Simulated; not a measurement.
# C2HF2In: results and run times by method

C2HF2In (SMILES C#[C][In]([F])[F]) has 6 atoms, and is taken here as neutral and with spin multiplicity 1. A run at the CCSD(T)/def2-TZVPP level (188 basis functions) finished in 83 s, on 4 threads of an Arm Neoverse V1. Every run below took under five minutes.

Neighbour distances: In–F 1.93 Å, In–C 2.04 Å, C–C 1.21 Å, C–H 1.07 Å. Single points, run with an electronic-structure code. Settings: core potential. Hardware for each run: 4 threads of an Arm Neoverse V1.

| Method | Basis | Energy (hartree) | Correlation energy (hartree) | HOMO–LUMO gap (eV) | Dipole (D) | Wall time | Notes |
| --- | --- | --- | --- | --- | --- | --- | --- |
| LDA | def2-TZVPP (188 functions) | −464.44166 | – | 4.77 | – | 0.85 s |  |
| BLYP-D4 | def2-TZVPP (188 functions) | −466.67493 | – | 4.67 | – | 1.6 s |  |
| B97M-V | def2-TZVPP (188 functions) | −466.67260 | – | 5.16 | – | 6.0 s |  |
| r²SCAN-D4 | def2-TZVPP (188 functions) | −466.68517 | – | 5.38 | 3.75 | 3.1 s | also forces |
| BHLYP-D4 | def2-TZVPP (188 functions) | −466.54692 | – | 8.94 | – | 2.1 s |  |
| HSE06-D4 | def2-TZVPP (188 functions) | −466.44077 | – | 6.31 | – | 2.2 s |  |
| PBE0-D4 | def2-TZVPP (188 functions) | −466.45447 | – | 7.09 | – | 1.9 s |  |
| PBE-QIDH | def2-TZVPP (188 functions) | −466.21291 | – | – | – | 3.9 s | 8 frozen orbitals |
| MP2 | def2-QZVPP (340 functions) | −465.86731 | −1.33149 | – | – | 9.5 s | 8 frozen orbitals |
| RPA@PBE | def2-TZVPP (188 functions) | −466.03759 | −1.59072 | – | – | 4.4 s | 8 frozen orbitals |
| CCSD(T) | def2-TZVPP (188 functions) | −465.63227 | −1.11126 | – | – | 83 s | 8 frozen orbitals |

On like hardware and at like settings, PBE-QIDH/def2-TZVPP took about 2.4 times as long as BLYP-D4/def2-TZVPP, RPA@PBE/def2-TZVPP about 2.7 times and CCSD(T)/def2-TZVPP about 51 times. No ratio to BLYP-D4/def2-TZVPP is drawn for r²SCAN-D4/def2-TZVPP or MP2/def2-QZVPP, since the runs differ in settings.

The CCSD(T)/def2-TZVPP run was launched with `dft run in.yaml --threads 4 --pin off --events-out ev --progress --plain --max-ram 10444MiB`.

Times are wall-clock times, each measured once on a host shared with other jobs, which makes it rough. The program was a development build of December 2026, and later builds may differ in speed. Unless noted, its times include a search for a lower state from other starts. The results hold for the settings shown, and need not be converged.
